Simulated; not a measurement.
Timings for Hg2TeF2: PBE, CCSD(T) and more

Hg2TeF2 has 5 atoms, and is taken here with a charge of +1 and with spin multiplicity 2. A run at the CCSD(T)/def2-SVP level (118 basis functions) took 5.7 min, on 4 threads of an Arm Neoverse N1, building on an earlier run. Every run below took under ten minutes.

Neighbour distances: Hg–Te 2.61 Å, Hg–F 1.96 Å. Single points, run with an electronic-structure code. Settings: unrestricted; no search from other starts; core potential; started from an earlier run. Each run used 4 threads of an Arm Neoverse N1.

Method     Basis                      Energy (hartree)  Correlation energy (hartree)  Wall time  Notes
PBE-D4     def2-TZVP (198 functions)  −774.41835        –                             7.5 s
r²SCAN-D4  def2-TZVP (198 functions)  −774.68836        –                             17 s
PBE0-D4    def2-TZVP (198 functions)  −774.33949        –                             14 s
CCSD(T)    def2-SVP (118 functions)   −771.66701        −1.18838                      5.7 min    6 frozen orbitals

No ratio to PBE-D4/def2-TZVP is drawn for r²SCAN-D4/def2-TZVP, PBE0-D4/def2-TZVP or CCSD(T)/def2-SVP, because of different settings or a start from an earlier run.

The CCSD(T)/def2-SVP run was launched with:
    dft run in.yaml --threads 4 --pin off --events-out ev --progress --plain --max-ram 3916MiB

Times are wall-clock times, each measured once on a host shared with other jobs, which makes it rough. The times of the program are those of a development build of December 2026. Results belong to these settings; their convergence is not shown here.
